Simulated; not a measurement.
# The cost of calculations on RuNi

The system is a crystal of composition RuNi. A run at the r²SCAN level (2 atoms, 16×16×12 k mesh) needed 12 s, on 1 thread of an Intel Xeon 6975P-C (Granite Rapids). Every run below took under a minute.

Cell: 2 atoms, space group P4/mmm, edges of 2.597, 2.597 and 3.677 Å, angles of 90°, 12.40 Å³ per atom. Single points with forces, stress and fields on a grid, run with an electronic-structure code. Settings: a 16×16×12 k mesh. Hardware for each run: 1 thread of an Intel Xeon 6975P-C (Granite Rapids).

| Method | Basis | Gap (eV) | Pressure (GPa) | Wall time | Notes |
| --- | --- | --- | --- | --- | --- |
| PBE | PAW, 420 eV | none | 0.0 | 28 s | spin-polarised; also populations |
| r²SCAN | PAW, 500 eV | none | −7.4 | 12 s | no spin polarisation |

No cost ratio is given, since the runs differ in settings.

The r²SCAN run was launched with `dft run input.yaml --threads 1 --pin off --max-ram 2560MiB --backend cpu --events-out ev --progress --plain --runs-dir out`.

Times are wall-clock times, each measured once on a host shared with other jobs, which makes it rough. The program was a development build of December 2026, and later builds may differ in speed. Some runs may not have reached the lowest state. The results hold for the settings shown, and need not be converged.
